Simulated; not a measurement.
# C8H18 at 2 levels of theory: results, times and hardware

C8H18 (SMILES CC(C)(C)C(C)(C)C) has 26 atoms, and is taken here as neutral and with spin multiplicity 3, which need not be its ground state. A run at the B3LYP-D4/def2-TZVP level (356 basis functions) finished in 3.5 min, on 4 threads of an Intel Xeon at 2.7 GHz.

Neighbour distances: C–C 1.54 to 1.58 Å, C–H 1.09 Å. Single point with forces, computed with an electronic-structure code. Settings: def2-TZVP (356 functions); unrestricted. B3LYP-D4 took 3.5 min on 4 threads of an Intel Xeon at 2.7 GHz. Result: energy −315.56285 hartree.

Another geometry was used too. Neighbour distances: C–C 1.53 to 1.57 Å, C–H 1.09 Å. Single point, computed with an electronic-structure code. Settings: 3-21G (108 functions); unrestricted. BLYP took 3.5 min on 1 thread of an Arm Neoverse V1. Result: energy −313.43842 hartree.

The B3LYP-D4/def2-TZVP run was launched with `dft run input.yaml --threads 4 --pin off --max-ram 11264MiB --backend cpu --events-out ev --progress --plain --runs-dir out`.

Times are wall-clock times, each measured once on a shared host, where other jobs can slow it. The program was a development build of December 2026, and later builds may differ in speed. Unless noted, its times include a search for a lower state from other starts. The results hold for the settings shown, and need not be converged.
